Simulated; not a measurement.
# Timings for GaPHS: PBE, CCSDT(Q) and more

GaPHS has 4 atoms, and is taken here with a charge of +1 and with spin multiplicity 3, which need not be its ground state. A run at the CCSDT(Q)/cc-pVDZ level (68 basis functions) took 4.2 min, on 1 thread of an Arm Neoverse N1. Every run below took under five minutes.

Neighbour distances: Ga–S 2.18 Å, Ga–P 2.14 Å, S–H 1.35 Å. Single points, run with an electronic-structure code. Settings: cc-pVDZ (68 functions); unrestricted. Each one ran with 1 thread of an Arm Neoverse N1.

| Method | Energy (hartree) | Correlation energy (hartree) | Wall time | Notes |
| --- | --- | --- | --- | --- |
| LDA | −2658.99532 | – | 3.5 s |  |
| PBE | −2664.05244 | – | 6.5 s |  |
| r²SCAN | −2664.60452 | – | 14 s | also forces |
| HF | −2661.83165 | – | 6.0 s |  |
| B3LYP | −2664.75324 | – | 7.5 s |  |
| PBE0 | −2664.15267 | – | 9.0 s | also forces |
| ωB97M-V | −2664.52526 | – | 37 s | also forces |
| PBE-QIDH | −2663.55412 | – | 9.0 s | 24 frozen orbitals |
| MP2 | −2662.07424 | −0.24259 | 2.8 s | 24 frozen orbitals |
| RPA@PBE | −2662.24216 | −0.45528 | 14 s | 24 frozen orbitals |
| CCSD | −2662.11390 | −0.28225 | 11 s | 24 frozen orbitals |
| CCSD(T) | −2662.12346 | −0.29181 | 23 s | 24 frozen orbitals; also forces |
| CCSDT(Q) | −2662.12581 | −0.29416 | 4.2 min | 24 frozen orbitals |

No ratio to PBE is drawn for the higher levels, because of different settings or searches for a lower state. CCSDT(Q) lies 2.35 millihartree below CCSD(T).

The CCSDT(Q) run was launched with `dft run in.yaml --threads 1 --pin off --events-out ev --progress --plain --max-ram 2393MiB`.

Each time is the wall time of a single run on a shared host, where other jobs can slow it. The program was a development build of December 2026, and later builds may differ in speed. Unless noted, its times include a search for a lower state from other starts. Results belong to these settings; their convergence is not shown here.
